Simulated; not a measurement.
# How long does HSE06 take for Ti24H2SO48?

The system is a slab of composition Ti24H2SO48. A run at the HSE06-D3(BJ) level (75 atoms, 3×2×1 k mesh) needed 52 s, on one NVIDIA H100 GPU and 4 threads of an AMD EPYC 7R13 (Zen 3).

Cell: 75 atoms, edges of 6.497, 8.877 and 27.775 Å, angles of 90°. Single points, run with an electronic-structure code. Settings: a 3×2×1 k mesh; no spin polarisation. Hardware for each run: one NVIDIA H100 GPU and 4 threads of an AMD EPYC 7R13 (Zen 3).
- PBE (plane waves to 420 eV with PAW; also forces): 3.5 s; gap 1.61 eV, largest force 3.635 eV/Å
- r²SCAN (plane waves to 500 eV with PAW; also forces): 7.6 s; gap 1.85 eV, largest force 3.826 eV/Å
- HSE06-D3(BJ) (plane waves to 420 eV with PAW): 52 s; gap 2.72 eV

No ratio to PBE is drawn for r²SCAN or HSE06-D3(BJ), since the runs differ in settings. The gap is 1.11 eV wider with HSE06-D3(BJ) than with PBE. The forces show that the atoms are well away from equilibrium.

Times are wall-clock times, each measured once on a host shared with other jobs, which makes it rough. Other jobs may have used the GPU too. The times of the program are those of a development build of December 2026. Gaps lie between the cell's highest filled and lowest empty level on the k mesh. The results hold for the settings shown, and need not be converged.
